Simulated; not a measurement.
# Zn32Se31Cl at 2 levels of theory: results, times and hardware

The system is a supercell of composition Zn32Se31Cl with a charge of +1 per cell. A run at the HSE06 level (64 atoms, 1×1×1 shifted k mesh) needed 60 s, on one NVIDIA GB300 GPU and 8 threads of an Arm Neoverse V2. Every run below took under five minutes.

Cell: 64 atoms, edges of 11.267 Å, angles of 90°, 22.35 Å³ per atom. Single point with forces, populations and analysis of states, run with an electronic-structure code. Settings: plane waves to 420 eV with PAW; a 1×1×1 shifted k mesh; no spin polarisation; symmetry off. HSE06 took 60 s on one NVIDIA GB300 GPU and 8 threads of an Arm Neoverse V2. Result: gap 3.56 eV, largest force 0.034 eV/Å.

Starting cell: 64 atoms, edges of 11.267 Å, angles of 90°, 22.35 Å³ per atom. Its atoms' positions may differ from those above. Relaxation of the atoms, run with an electronic-structure code. Further output: populations. Settings: plane waves to 420 eV with PAW; a 1×1×1 shifted k mesh; no spin polarisation; symmetry off. PBEsol took 6.8 s on one NVIDIA GB300 GPU and 8 threads of an Arm Neoverse V2. Result: gap 2.36 eV.

The HSE06 run was launched with `dft run in.yaml --threads 8 --pin off --max-ram 118750MiB --runs-dir r --events-out ev --progress --plain --backend cuda --devices 0,`.

Times are wall-clock times, each measured once on a shared host, where other jobs can slow it. Other jobs may have used the GPU too. The times of the program are those of a development build of December 2026. Gaps lie between the cell's highest filled and lowest empty level on the k mesh. The results hold for the settings shown, and need not be converged.
